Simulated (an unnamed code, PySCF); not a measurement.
C2H3F3O at 20 levels of theory: results, times and hardware

C2H3F3O (SMILES OCC(F)(F)F) has 9 atoms, and is taken here as neutral and with spin multiplicity 1. A run at the CCSD(T)/def2-TZVPP level (228 basis functions) needed 45 s in the unnamed code, on 4 threads of an AMD EPYC 9R45 (Zen 5).

Neighbour distances include: C–F 1.33 to 1.34 Å, C–O 1.39 Å, C–C 1.51 Å, O–H 0.96 Å. Single points, computed with the unnamed code.

Method        Basis                        Energy (hartree)  Correlation energy (hartree)  HOMO–LUMO gap (eV)  Dipole (D)  Wall time  Hardware                                            Notes
BLYP-D4       def2-TZVPP (228 functions)   −452.91881        –                             6.90                –           0.60 s     4 threads, AMD EPYC 9R45 (Zen 5)
revPBE-D4     def2-TZVPP (228 functions)   −452.84293        –                             7.01                –           0.60 s     4 threads, AMD EPYC 9R45 (Zen 5)
B97M-V        def2-TZVPP (228 functions)   −452.84585        –                             7.84                –           2.0 s      4 threads, AMD EPYC 9R45 (Zen 5)
r²SCAN-D4     def2-TZVPP (228 functions)   −452.77705        –                             8.09                1.67        1.2 s      4 threads, AMD EPYC 9R45 (Zen 5)                    also forces
HF            def2-TZVPD (261 functions)   −450.86891        –                             –                   1.91        1.2 s      4 threads, AMD EPYC 9R45 (Zen 5)                    also forces
CAM-B3LYP-D4  def2-TZVPP (228 functions)   −452.85506        –                             12.01               –           0.95 s     4 threads, AMD EPYC 9R45 (Zen 5)
HSE06-D4      def2-TZVPP (228 functions)   −452.50862        –                             8.91                –           0.90 s     4 threads, AMD EPYC 9R45 (Zen 5)
PBE0-D4       def2-TZVPP (228 functions)   −452.52822        –                             9.69                –           0.80 s     4 threads, AMD EPYC 9R45 (Zen 5)
B2PLYP        def2-TZVPP (228 functions)   −452.70270        –                             –                   –           1.5 s      4 threads, AMD EPYC 9R45 (Zen 5)                    6 frozen orbitals
MP2           def2-QZVPP (432 functions)   −452.31201        −1.42312                      –                   –           5.5 s      4 threads, AMD EPYC 9R45 (Zen 5)                    6 frozen orbitals
RPA@PBE       def2-TZVPP (228 functions)   −452.78266        −1.98733                      –                   –           1.6 s      4 threads, AMD EPYC 9R45 (Zen 5)                    6 frozen orbitals
CCSD(T)       cc-pV(T+d)Z (222 functions)  −452.21959        −1.37448                      –                   –           2.3 s      1 × NVIDIA H100 + 2 threads, AMD EPYC 7R13 (Zen 3)  6 frozen orbitals
CCSD(T)       def2-TZVPP (228 functions)   −452.23785        −1.36874                      –                   –           45 s       4 threads, AMD EPYC 9R45 (Zen 5)                    6 frozen orbitals
CCSDT         STO-3G (33 functions)        −444.73381        −0.22986                      –                   –           3.3 s      1 thread, Arm Neoverse V1                           6 frozen orbitals
CCSDT(Q)      STO-3G (33 functions)        −444.73388        −0.22994                      –                   –           5.1 s      1 thread, Arm Neoverse V1                           6 frozen orbitals
CCSDTQ        STO-3G (33 functions)        −444.73389        −0.22994                      –                   –           6.1 min    1 thread, Arm Neoverse V1                           6 frozen orbitals

With matching settings and hardware, B2PLYP/def2-TZVPP took about 0.73 times as long as B97M-V/def2-TZVPP, RPA@PBE/def2-TZVPP about 0.76 times and CCSD(T)/def2-TZVPP about 22 times. A ratio under one can come from fewer iterations or a quieter host. No ratio to B97M-V/def2-TZVPP is drawn for the other higher levels, because of different hardware or settings or a very short run.

Neighbour distances include: C–F 1.33 to 1.34 Å, C–O 1.39 Å, C–C 1.51 Å, O–H 0.96 Å. Single points, computed with PySCF 2.14.0 (with in-house routines). Settings: def2-TZVP (204 functions); density fitting. Hardware for each run: 1 thread of an Arm Neoverse N1.

Method         Energy (hartree)  HOMO–LUMO gap (eV)  Dipole (D)
PBE-D3(BJ)     −452.52126        7.03                1.52
r²SCAN-D3(BJ)  −452.77435        8.14                1.59
HF             −450.86633        16.98               1.83
PBE0-D3(BJ)    −452.52570        9.72                1.63

Neighbour distances at the start include: C–F 1.35 to 1.36 Å, C–O 1.40 Å, C–C 1.53 Å, O–H 0.98 Å. Geometry optimisations, computed with the unnamed code.

Method     Basis                       Energy (hartree)  Dipole (D)  Wall time  Hardware
PBE-D4     def2-SVP (99 functions)     −451.97832        1.42        3.6 s      4 threads, Intel Xeon 6975P-C (Granite Rapids)
r²SCAN-D4  def2-TZVPP (228 functions)  −452.77731        1.69        20 s       4 threads, Intel Xeon Platinum 8488C (Sapphire Rapids)
B3LYP-D4   def2-TZVPP (228 functions)  −452.98513        1.80        21 s       4 threads, Intel Xeon Platinum 8488C (Sapphire Rapids)

No ratio to PBE-D4/def2-SVP is drawn for r²SCAN-D4/def2-TZVPP or B3LYP-D4/def2-TZVPP, since the runs differ in hardware and settings.

The CCSD(T)/def2-TZVPP run was launched with:
    dft run in.yaml --threads 4 --pin off --events-out ev --progress --plain --max-ram 10444MiB

Each time is the wall time of a single run on a host shared with other jobs, which makes it rough. Other jobs may have used the GPU too. The times of the unnamed code are those of a development build of December 2026. Unless noted, its times include a search for a lower state from other starts. The results hold for the settings shown, and need not be converged.
